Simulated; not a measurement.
# Sn35HSe36 at 3 levels of theory: results, times and hardware

The system is a supercell of composition Sn35HSe36 with a charge of −1 per cell. A run at the HSE06 level (72 atoms, 1×1×1 shifted k mesh) took 58 s, on one NVIDIA H100 GPU and 4 threads of an AMD EPYC 7R13 (Zen 3), building on an earlier run. Every run below took under a minute.

Cell: 72 atoms, edges of 11.812, 12.624 and 13.676 Å, angles of 90°, 28.32 Å³ per atom. Single points with forces, computed with an electronic-structure code. Settings: no spin polarisation. Each run used one NVIDIA H100 GPU and 4 threads of an AMD EPYC 7R13 (Zen 3).
- PBE (plane waves to 420 eV with PAW (an earlier set); 2×2×2 shifted mesh; started from an earlier run; also populations and analysis of states): 25 s; gap 1.29 eV, largest force 0.050 eV/Å
- r²SCAN (plane waves to 500 eV with PAW (an earlier set); 1×1×1 shifted mesh): 11 s; gap 1.60 eV, largest force 0.348 eV/Å
- HSE06 (plane waves to 420 eV with PAW (an earlier set); 1×1×1 shifted mesh; started from an earlier run; also populations and analysis of states): 58 s; gap 1.84 eV, largest force 0.361 eV/Å

No ratio to PBE is drawn for r²SCAN or HSE06, since the runs differ in settings.

Times are wall-clock times, each measured once on a host shared with other jobs, which makes it rough. Other jobs may have used the GPU too. The program was a development build of December 2026, and later builds may differ in speed. Gaps lie between the cell's highest filled and lowest empty level on the k mesh. The results hold for the settings shown, and need not be converged.
